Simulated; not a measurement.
Timings for C8H16N2OZr: LDA, CCSD(T) and more

C8H16N2OZr has 28 atoms, and is taken here as neutral and with spin multiplicity 1. A run at the CCSD(T)/def2-TZVPP level (621 basis functions) took 1.9 min, on one NVIDIA H100 GPU and 11 threads of an AMD EPYC 7R13 (Zen 3). Every run below took under five minutes.

Neighbour distances include: Zr–O 1.94 Å, Zr–N 2.05 to 2.06 Å, Zr–C 2.52 to 3.12 Å, C–O 1.38 Å. Single points, computed with an electronic-structure code. Settings: core potential. Each one ran with one NVIDIA H100 GPU and 11 threads of an AMD EPYC 7R13 (Zen 3).

Method     Basis                        Energy (hartree)  Correlation energy (hartree)  HOMO–LUMO gap (eV)  Dipole (D)  Wall time  Notes
LDA        def2-TZVPP (621 functions)   −542.15394        –                             3.48                –           7.0 s
BLYP-D4    def2-TZVPP (621 functions)   −546.41967        –                             3.59                –           8.5 s
B97M-V     def2-TZVPP (621 functions)   −546.60473        –                             4.04                –           13 s
r²SCAN-D4  def2-TZVPP (621 functions)   −546.36235        –                             3.96                0.45        8.5 s      also forces
HSE06-D4   def2-TZVPP (621 functions)   −546.00213        –                             4.87                –           9.0 s
PBE0-D4    def2-TZVPP (621 functions)   −546.03278        –                             5.63                –           12 s
ωB97       def2-TZVPP (621 functions)   −546.50453        –                             –                   –           8.5 s
PBE-QIDH   def2-TZVPP (621 functions)   −545.89070        –                             –                   –           8.0 s      11 frozen orbitals
MP2        def2-QZVPP (1188 functions)  −545.47300        −2.56846                      –                   –           12 s       11 frozen orbitals
RPA@PBE    def2-TZVPP (621 functions)   −546.50390        −3.76470                      –                   –           6.0 s      11 frozen orbitals
CCSD(T)    def2-TZVPP (621 functions)   −545.42804        −2.55003                      –                   –           1.9 min    11 frozen orbitals

No ratio to LDA/def2-TZVPP is drawn for the higher levels, because of different settings or a GPU on a shared host.

The CCSD(T)/def2-TZVPP run was launched with:
    dft run in.yaml --threads 11 --pin off --events-out ev --progress --plain --max-ram 174080MiB --backend cuda --devices 0, --max-vram 75GiB

Times are wall-clock times, each measured once on a shared host, where other jobs can slow it. The times of the program are those of a development build of December 2026. Unless noted, its times include a search for a lower state from other starts. The results hold for the settings shown, and need not be converged.
